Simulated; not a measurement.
# AuGa: results and run times by method

The system is a crystal of composition AuGa. A relaxation of cell and atoms at the r²SCAN level (8 atoms, 6×10×6 k mesh) finished in 8.2 min, on 4 threads of an Intel Xeon at 2.5 GHz (Skylake/Cascade Lake).

Starting cell: 8 atoms, space group Pnma, edges of 6.118, 3.714 and 6.467 Å, angles of 90°, 18.37 Å³ per atom. Relaxations of cell and atoms, computed with an electronic-structure code. Settings: a 6×10×6 k mesh; no spin polarisation.
- PBE (plane waves to 420 eV with PAW): 5.2 min on 1 thread of an Arm Neoverse V1; relaxed volume 18.45 Å³/atom, no gap
- r²SCAN (plane waves to 500 eV with PAW): 8.2 min on 4 threads of an Intel Xeon at 2.5 GHz (Skylake/Cascade Lake); relaxed volume 17.73 Å³/atom, no gap

No cost ratio is given, since the runs differ in hardware and settings.

The r²SCAN run was launched with `dft run input.yaml --threads 4 --pin off --max-ram 8192MiB --backend cpu --events-out ev --progress --plain --runs-dir out`.

Each time is the wall time of a single run on a host shared with other jobs, which makes it rough. The times of the program are those of a development build of December 2026. Results belong to these settings; their convergence is not shown here.
